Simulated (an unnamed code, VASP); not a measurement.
# SnS: results and run times by method

The system is a crystal of composition SnS. A run at the G₀W₀@PBE level (2 atoms, 3×3×3 k mesh) took 42 s in VASP, with 1 MPI rank on an Intel Xeon Platinum 8559C (Emerald Rapids).

Cell: 2 atoms, space group Pm-3m, edges of 3.663 Å, angles of 90°, 24.58 Å³ per atom. Single points, run with VASP 6.6.1. Settings: no spin polarisation.

| Method | Basis | k mesh | Gap (eV) | Pressure (GPa) | Wall time | Hardware | Notes |
| --- | --- | --- | --- | --- | --- | --- | --- |
| PBE | PAW (S, Sn_d), 520 eV | 7×7×7 | none | −4.6 | 54 s | 1 MPI rank, AMD EPYC 7R43 (Zen 3) | also bands on a path |
| PW91 | PAW (S, Sn_d), 520 eV | 7×7×7 | none | −4.6 | 18 s | 1 MPI rank, Intel Xeon 6975P-C (Granite Rapids) | also bands on a path |
| rSCAN | PAW (S, Sn_d), 520 eV | 7×7×7 | none | −5.4 | 73 s | 1 MPI rank, Intel Xeon 6975P-C (Granite Rapids) | also bands on a path |
| r²SCAN | PAW (S, Sn_d), 520 eV | 7×7×7 | none | −5.4 | 65 s | 1 MPI rank, Intel Xeon 6975P-C (Granite Rapids) | also bands on a path |
| HF | PAW (S, Sn_d), 520 eV | 4×4×4 | none | −1.5 | 8.7 min | 1 MPI rank, Intel Xeon 6975P-C (Granite Rapids) | PRECFOCK = Fast; also bands on a path |
| HSE06 | PAW (S, Sn_d), 520 eV | 4×4×4 | none | −6.2 | 25 min | 1 MPI rank, Intel Xeon 6975P-C (Granite Rapids) | also bands on a path |
| G₀W₀@PBE | PAW (S_GW, Sn_d_GW), 450 eV | 3×3×3 | 1.95 | – | 42 s | 1 MPI rank, Intel Xeon Platinum 8559C (Emerald Rapids) | 110 bands; screening to 120 eV; PRECFOCK = Fast |

No ratio to PBE is drawn for the higher levels, since the runs differ in hardware or settings. The 1.95 eV of G₀W₀@PBE is a quasiparticle gap; its starting point has 1.68 eV. The times of HF and HSE06 include a first step with PBE, which took 3.5 s and 3.3 s. Of the 42 s for G₀W₀@PBE, the GW step itself took 24 s.

The starting cell is the same as above. Relaxations of cell and atoms, computed with the unnamed code. Settings: plane waves to 420 eV with PAW; no spin polarisation.

| Method | k mesh | Relaxed volume (Å³/atom) | Gap (eV) |
| --- | --- | --- | --- |
| PBE | 7×7×7 | 22.44 | none |
| B3LYP | 4×4×4 | 23.61 | none |

Each step of the G₀W₀@PBE run was launched with `mpirun -np 1 vasp_std > vasp.out`.

Times are wall-clock times, each measured once on a host shared with other jobs, which makes it rough. Gaps are read on the k mesh, which can miss the band edges. The results hold for the settings shown, and need not be converged.
